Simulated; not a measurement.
What HF and r²SCAN cost for C4H6Zn

C4H6Zn has 11 atoms, and is taken here as neutral and with spin multiplicity 1. A run at the r²SCAN-D4/def2-SVP level (117 basis functions) finished in 7.2 s, on 2 threads of an AMD EPYC (Zen 3).

Neighbour distances: Zn–C 2.33 Å, C–C 1.22 to 1.53 Å, C–H 1.06 to 1.09 Å. Single points, run with an electronic-structure code. Each run used 2 threads of an AMD EPYC (Zen 3).

Method     Basis                     Energy (hartree)  Wall time  Notes
r²SCAN-D4  def2-SVP (117 functions)  −1934.84730       7.2 s      no search from other starts
HF         STO-3G (44 functions)     −1910.18468       21 s

No cost ratio is given, since the runs differ in settings.

The r²SCAN-D4/def2-SVP run was launched with:
    dft run input.yaml --threads 2 --pin off --max-ram 4350MiB --events-out events.jsonl --progress --plain --runs-dir runs

Each time is the wall time of a single run on a shared host, where other jobs can slow it. The program was a development build of December 2026, and later builds may differ in speed. Unless noted, its times include a search for a lower state from other starts. Results belong to these settings; their convergence is not shown here.
